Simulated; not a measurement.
# What HF and r²SCAN cost for C2H3K

C2H3K has 6 atoms, and is taken here as neutral and with spin multiplicity 1. A run at the r²SCAN-D4/def2-SVP level (67 basis functions) needed 1.2 s, on 2 threads of an Arm Neoverse V1.

Neighbour distances: K–C 2.76 to 3.20 Å, C–C 1.26 Å, K–H 1.88 to 2.39 Å, C–H 1.07 to 1.16 Å. Single points, computed with an electronic-structure code. Hardware for each run: 2 threads of an Arm Neoverse V1.
- r²SCAN-D4 (def2-SVP, 67 functions; no search from other starts): 1.2 s; energy −677.51800 hartree
- HF (STO-3G, 26 functions): 0.10 s; energy −669.34097 hartree

No cost ratio is given, since the runs differ in settings.

The r²SCAN-D4/def2-SVP run was launched with `dft run input.yaml --threads 2 --pin off --max-ram 4350MiB --events-out events.jsonl --progress --plain --runs-dir runs`.

Times are wall-clock times, each measured once on a host shared with other jobs, which makes it rough. The program was a development build of December 2026, and later builds may differ in speed. Unless noted, its times include a search for a lower state from other starts. Results belong to these settings; their convergence is not shown here.
